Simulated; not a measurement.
# What PBE and r²SCAN cost for LiC12

The system is a crystal of composition LiC12. A relaxation of cell and atoms at the r²SCAN+rVV10 level (13 atoms, 15×15×8 k mesh) took 1.9 min, on 4 threads of an Intel Xeon 6975P-C (Granite Rapids).

Starting cell: 13 atoms, space group P6/mmm, edges of 4.261, 4.261 and 7.050 Å, angles of 90°, 90° and 120°, 8.53 Å³ per atom. Relaxations of cell and atoms, run with an electronic-structure code. Further output: fields on a grid. Settings: a 15×15×8 k mesh; no spin polarisation.
- PBE (plane waves to 420 eV with PAW): 2.7 min on 4 threads of an Arm Neoverse V2; relaxed volume 9.66 Å³/atom, no gap
- r²SCAN+rVV10 (plane waves to 500 eV with PAW): 1.9 min on 4 threads of an Intel Xeon 6975P-C (Granite Rapids); relaxed volume 8.47 Å³/atom, no gap

No cost ratio is given, since the runs differ in hardware and settings.

The r²SCAN+rVV10 run was launched with `dft run input.yaml --threads 4 --pin off --max-ram 14336MiB --backend cpu --events-out ev --progress --plain --runs-dir out`.

Times are wall-clock times, each measured once on a shared host, where other jobs can slow it. The times of the program are those of a development build of December 2026. The results hold for the settings shown, and need not be converged.
